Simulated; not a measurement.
# The cost of calculations on BeGe64

The system is a supercell of composition BeGe64. A run at the HSE06 level (65 atoms, 1×1×1 shifted k mesh) needed 2.1 min, on one NVIDIA H100 GPU and 2 threads of an AMD EPYC 7R13 (Zen 3).

Cell: 65 atoms, edges of 11.351 Å, angles of 90°, 22.50 Å³ per atom. Single points with forces, populations and analysis of states, computed with an electronic-structure code. Settings: a 1×1×1 shifted k mesh; no spin polarisation; symmetry off. Hardware for each run: one NVIDIA H100 GPU and 2 threads of an AMD EPYC 7R13 (Zen 3).

| Method | Basis | Gap (eV) | Largest force (eV/Å) | Wall time |
| --- | --- | --- | --- | --- |
| LDA | PAW, 420 eV | 0.30 | 0.067 | 4.9 s |
| PBE | PAW, 420 eV | 0.28 | 0.026 | 4.9 s |
| r²SCAN | PAW, 500 eV | 0.30 | 0.071 | 11 s |
| HSE06 | PAW, 420 eV | – | 0.102 | 2.1 min |
| PBE0 | PAW, 420 eV | – | 0.107 | 1.9 min |

No ratio to PBE is drawn for r²SCAN, HSE06 or PBE0, because of different settings or a GPU on a shared host. At one k point in this cell, the results of HSE06 and PBE0 may be off.

The HSE06 run was launched with `dft run in.yaml --threads 2 --pin off --max-ram 20900MiB --runs-dir r --events-out ev --progress --plain --backend cuda --devices 0, --max-vram 18GiB`.

Times are wall-clock times, each measured once on a shared host, where other jobs can slow it. Other jobs may have used the GPU too. The program was a development build of December 2026, and later builds may differ in speed. Gaps lie between the cell's highest filled and lowest empty level on the k mesh. Results belong to these settings; their convergence is not shown here.
